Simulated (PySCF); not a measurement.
# C4H11ClOSi2: results and run times by method

C4H11ClOSi2 (SMILES [SiH3]O[Si]1(Cl)CCCC1) has 19 atoms, and is taken here as neutral and with spin multiplicity 1. An NMR calculation at the PBE0/pcSseg-1 level (212 basis functions) needed 45 s in PySCF, on 1 thread of an Arm Neoverse V2.

Neighbour distances include: Si–Cl 2.09 Å, Si–O 1.65 to 1.67 Å, Si–C 1.87 to 1.88 Å, C–C 1.54 Å. TDDFT calculation with polarisability, run with PySCF 2.14.0 (with in-house routines). Settings: def2-SVPD (266 functions); density fitting; continuum solvent, acetonitrile. CAM-B3LYP (6 singlets) took 96 s on 1 thread of an Arm Neoverse V2. Result: lowest singlet excitation 7.19 eV, HOMO–LUMO gap 9.96 eV.

The geometry is the same as above. NMR calculation, run with PySCF 2.14.0 (with in-house routines). Settings: pcSseg-1 (212 functions); density fitting; continuum solvent, water. PBE0 took 45 s on 1 thread of an Arm Neoverse V2. Result: mean C shielding 162.3 ppm, mean H shielding 29.02 ppm, HOMO–LUMO gap 8.15 eV.

Times are wall-clock times, each measured once on a host shared with other jobs, which makes it rough. The results hold for the settings shown, and need not be converged.
